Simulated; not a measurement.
# What HF and r²SCAN cost for SnGeH3ClF

SnGeH3ClF (SMILES [F][Ge]([Cl])[SnH3]) has 7 atoms, and is taken here as neutral and with spin multiplicity 2. A run at the r²SCAN-D4/def2-SVP level (105 basis functions) finished in 5.1 s, on 2 threads of an Arm Neoverse V2. Every run below took under ten seconds.

Neighbour distances: Sn–Ge 3.10 Å, Ge–Cl 2.14 Å, Ge–F 1.83 Å, Sn–H 1.76 to 1.78 Å. Single points, run with an electronic-structure code. Settings: unrestricted. Each one ran with 2 threads of an Arm Neoverse V2.
- r²SCAN-D4 (def2-SVP, 105 functions; no search from other starts; core potential): 5.1 s; energy −2852.68102 hartree
- HF (STO-3G, 62 functions): 1.4 s; energy −8569.40986 hartree

No ratio is drawn from the two times, since the runs differ in settings.

The r²SCAN-D4/def2-SVP run was launched with `dft run input.yaml --threads 2 --pin off --max-ram 4350MiB --events-out events.jsonl --progress --plain --runs-dir runs`.

Times are wall-clock times, each measured once on a shared host, where other jobs can slow it. The program was a development build of December 2026, and later builds may differ in speed. Unless noted, its times include a search for a lower state from other starts. Results belong to these settings; their convergence is not shown here.
